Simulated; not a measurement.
Timings for Mn2Sn: PBE and r²SCAN

The system is a crystal of composition Mn2Sn. A relaxation of cell and atoms at the r²SCAN level (3 atoms, 6×6×6 k mesh) needed 1.7 min, on 1 thread of an Arm Neoverse V2.

Starting cell: 3 atoms, space group Fm-3m, edges of 4.000 Å, angles of 60°, 15.08 Å³ per atom. Relaxations of cell and atoms, computed with an electronic-structure code. Further output: populations. Settings: a 6×6×6 k mesh; spin-polarised.

Method  Basis        Relaxed volume (Å³/atom)  Gap (eV)  Net moment (μB)  Wall time  Hardware
PBE     PAW, 420 eV  18.71                     none      5.71             21 s       1 thread, Arm Neoverse V1
r²SCAN  PAW, 500 eV  22.70                     none      9.03             1.7 min    1 thread, Arm Neoverse V2

No ratio is drawn from the two times, since the runs differ in hardware and settings.

The r²SCAN run was launched with:
    dft run input.yaml --threads 1 --pin off --max-ram 3072MiB --backend cpu --events-out ev --progress --plain --runs-dir out

Times are wall-clock times, each measured once on a shared host, where other jobs can slow it. The times of the program are those of a development build of December 2026. Some runs may not have reached the lowest state. The results hold for the settings shown, and need not be converged.
